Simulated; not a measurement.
# The cost of calculations on HfSiNH5Cl4

HfSiNH5Cl4 has 12 atoms, and is taken here as neutral and with spin multiplicity 1. A run at the CCSD(T)/def2-TZVPP level needed 6.1 min, on 8 threads of an Intel Xeon 6975P-C (Granite Rapids).

Neighbour distances include: Hf–Cl 2.35 to 2.37 Å, Hf–N 2.44 Å, Si–N 1.81 Å, Si–H 1.48 to 1.49 Å. Single points, run with an electronic-structure code. Settings: def2-TZVPP; core potential. Each one ran with 8 threads of an Intel Xeon 6975P-C (Granite Rapids).

| Method | Energy (hartree) | Dipole (D) | Wall time | Notes |
| --- | --- | --- | --- | --- |
| LDA | −2228.84071 | 4.99 | 1.6 s | also forces |
| PBE-D4 | −2235.59431 | 4.97 | 2.2 s | also forces |
| B97M-V | −2235.99910 | 5.06 | 6.6 s | also forces |
| r²SCAN-D4 | −2236.39587 | 5.19 | 3.7 s | also forces |
| B3LYP-D4 | −2236.66457 | 5.22 | 5.2 s | also forces |
| PBE0-D4 | −2235.74601 | 5.26 | 5.1 s | also forces |
| ωB97M-V | −2236.32735 | 5.32 | 9.5 s | also forces |
| B2PLYP | −2235.75573 | – | 5.3 s |  |
| MP2 | −2233.68647 | – | 4.3 s |  |
| CCSD(T) | −2233.82968 | – | 6.1 min |  |

At the same numerical settings on the same kind of machine, r²SCAN-D4 took about 1.7 times as long as PBE-D4, and ωB97M-V about 4.4 times. No ratio to PBE-D4 is drawn for B2PLYP, MP2 or CCSD(T), since the runs differ in settings.

The CCSD(T) run was launched with `dft run input.yaml --threads 8 --pin off --max-ram 18432MiB --backend cpu --events-out ev --progress --plain --runs-dir out`.

Times are wall-clock times, each measured once on a host shared with other jobs, which makes it rough. The times of the program are those of a development build of December 2026. Unless noted, its times include a search for a lower state from other starts. The results hold for the settings shown, and need not be converged.
